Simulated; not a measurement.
# Timings for Al16CN15H: PBE, HSE06 and more

The system is a supercell of composition Al16CN15H with a charge of +1 per cell. A run at the HSE06 level (33 atoms, 1×1×1 shifted k mesh) needed 34 s, on 8 threads of an Intel Xeon Platinum 8259CL (Cascade Lake), building on an earlier run. Every run below took under a minute.

Cell: 33 atoms, edges of 6.260, 6.260 and 10.035 Å, angles of 90°, 90° and 120°, 10.32 Å³ per atom. Single points with forces, run with an electronic-structure code. Settings: a 1×1×1 shifted k mesh; spin-polarised; total moment held. Hardware for each run: 8 threads of an Intel Xeon Platinum 8259CL (Cascade Lake).

| Method | Basis | Gap (eV) | Largest force (eV/Å) | Net moment (μB) | Wall time | Notes |
| --- | --- | --- | --- | --- | --- | --- |
| PBE | PAW (an earlier set), 550 eV | 0.49 | 0.023 | 1.00 | 4.8 s |  |
| r²SCAN | PAW (an earlier set), 500 eV | 0.88 | 0.340 | 1.00 | 7.5 s |  |
| HSE06 | PAW (an earlier set), 420 eV | 1.65 | 0.584 | 1.00 | 34 s | started from an earlier run; also populations, field gradients and analysis of states |

No ratio to PBE is drawn for r²SCAN or HSE06, since the runs differ in settings.

The HSE06 run was launched with `dft run input.yaml --threads 8 --pin off --max-ram 19783MiB --backend cpu --events-out ev --progress --plain --runs-dir out`.

Each time is the wall time of a single run on a host shared with other jobs, which makes it rough. The times of the program are those of a development build of December 2026. With spin, its times can include a search for a lower state. Gaps lie between the cell's highest filled and lowest empty level on the k mesh. The 1×1×1 mesh is coarse, and a denser one would cost more. The results hold for the settings shown, and need not be converged.
